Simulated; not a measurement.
The cost of calculations on BSiCl

BSiCl has 3 atoms, and is taken here as neutral and with spin multiplicity 5, which need not be its ground state. A run at the CCSD(T)/def2-QZVPP level (197 basis functions) took 22 s, on 4 threads of an Arm Neoverse V2. Every run below took under a minute.

Neighbour distances: B–Cl 1.69 Å, B–Si 1.88 Å. Single points, run with an electronic-structure code.

Method          Basis                       Energy (hartree)  Correlation energy (hartree)  Wall time  Hardware                                            Notes
PBE             cc-pVDZ (50 functions)      −773.95780        –                             3.9 s      1 thread, Arm Neoverse V1                           unrestricted
B97M-V          cc-pVDZ (50 functions)      −774.15177        –                             9.5 s      1 thread, Arm Neoverse V1                           unrestricted
r²SCAN          cc-pVDZ (50 functions)      −774.26664        –                             4.7 s      1 thread, Arm Neoverse V1                           unrestricted
HF              cc-pVDZ (50 functions)      −772.96200        –                             1.3 s      1 thread, Arm Neoverse V1                           unrestricted
B3LYP           cc-pVDZ (50 functions)      −774.35750        –                             2.4 s      1 thread, Arm Neoverse V1                           unrestricted
PBE0            cc-pVDZ (50 functions)      −774.02823        –                             1.9 s      1 thread, Arm Neoverse V1                           unrestricted
ωB97M-V         cc-pVDZ (50 functions)      −774.26930        –                             8.5 s      1 thread, Arm Neoverse V1                           unrestricted
B2PLYP          cc-pVDZ (50 functions)      −774.02533        –                             2.4 s      1 thread, Arm Neoverse V1                           11 frozen orbitals; unrestricted
RPA@PBE         cc-pVDZ (50 functions)      −773.36195        −0.42595                      5.0 s      1 thread, Arm Neoverse V1                           11 frozen orbitals; unrestricted
SC-NEVPT2(4,7)  cc-pVDZ (50 functions)      −773.19480        –                             3.2 s      1 thread, Arm Neoverse V1                           frozen core; restricted open-shell
CCSD(T)         cc-pVDZ (50 functions)      −773.23524        −0.27324                      3.0 s      1 thread, Arm Neoverse V1                           11 frozen orbitals; unrestricted
CCSD(T)         def2-TZVPP (115 functions)  −773.34493        −0.36274                      13 s       1 × NVIDIA H100 + 2 threads, AMD EPYC 7R13 (Zen 3)  11 frozen orbitals; unrestricted
CCSD(T)         def2-QZVPP (197 functions)  −773.39457        −0.39037                      22 s       4 threads, Arm Neoverse V2                          11 frozen orbitals; unrestricted
CCSDT(Q)        cc-pVDZ (50 functions)      −773.23717        −0.27516                      39 s       1 thread, Arm Neoverse V1                           11 frozen orbitals; unrestricted

No ratio to PBE/cc-pVDZ is drawn for the higher levels, because of different hardware or settings or searches for a lower state. CCSDT(Q)/cc-pVDZ lies 1.93 millihartree below CCSD(T)/cc-pVDZ.

The CCSD(T)/def2-QZVPP run was launched with:
    dft run in.yaml --threads 4 --pin off --events-out ev --progress --plain --max-ram 9574MiB

Each time is the wall time of a single run on a host shared with other jobs, which makes it rough. Other jobs may have used the GPU too. The program was a development build of December 2026, and later builds may differ in speed. Unless noted, its times include a search for a lower state from other starts. Results belong to these settings; their convergence is not shown here.
